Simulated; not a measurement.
# CH3AlF2O: results and run times by method

CH3AlF2O has 8 atoms, and is taken here as neutral and with spin multiplicity 1. A run at the CCSD(T)/def2-TZVPP level (208 basis functions) finished in 53 s, on 4 threads of an Arm Neoverse V2. Every run below took under a minute.

Neighbour distances include: Al–F 1.65 Å, Al–O 1.98 Å, C–O 1.21 Å, Al–H 1.58 Å. The geometry need not be a minimum. Single points, computed with an electronic-structure code. Each run used 4 threads of an Arm Neoverse V2.

| Method | Basis | Energy (hartree) | Correlation energy (hartree) | HOMO–LUMO gap (eV) | Wall time | Notes |
| --- | --- | --- | --- | --- | --- | --- |
| BLYP-D4 | def2-TZVPP (208 functions) | −557.52343 | – | – | 1.1 s |  |
| PBE-D4 | def2-TZVPP (208 functions) | −557.08819 | – | – | 1.1 s |  |
| B97M-V | def2-TZVPP (208 functions) | −557.39658 | – | – | 4.7 s |  |
| r²SCAN-D4 | def2-TZVPP (208 functions) | −557.37990 | – | – | 2.0 s |  |
| HF | STO-3G (32 functions) | −548.13120 | – | – | 0.10 s |  |
| B3LYP-D4 | def2-TZVPP (208 functions) | −557.58443 | – | – | 1.4 s |  |
| PBE0-D4 | def2-TZVPP (208 functions) | −557.11238 | – | 5.35 | 1.4 s |  |
| ωB97M-V | def2-TZVPP (208 functions) | −557.44601 | – | – | 4.3 s |  |
| PBE-QIDH | def2-TZVPP (208 functions) | −556.98760 | – | – | 2.7 s | 9 frozen orbitals |
| MP2 | def2-QZVPP (388 functions) | −556.66786 | −1.05972 | – | 8.5 s | 9 frozen orbitals |
| RPA@PBE | def2-TZVPP (208 functions) | −557.03041 | −1.50978 | – | 2.8 s | 9 frozen orbitals |
| CCSD(T) | def2-TZVPP (208 functions) | −556.60859 | −1.02397 | – | 53 s | 9 frozen orbitals |

With matching settings and hardware, PBE-QIDH/def2-TZVPP took about 2.4 times as long as PBE-D4/def2-TZVPP, RPA@PBE/def2-TZVPP about 2.5 times and CCSD(T)/def2-TZVPP about 48 times. No ratio to PBE-D4/def2-TZVPP is drawn for MP2/def2-QZVPP, since the runs differ in settings.

The CCSD(T)/def2-TZVPP run was launched with `dft run in.yaml --threads 4 --pin off --events-out ev --progress --plain --max-ram 9574MiB`.

Each time is the wall time of a single run on a host shared with other jobs, which makes it rough. The program was a development build of December 2026, and later builds may differ in speed. Unless noted, its times include a search for a lower state from other starts. The results hold for the settings shown, and need not be converged.
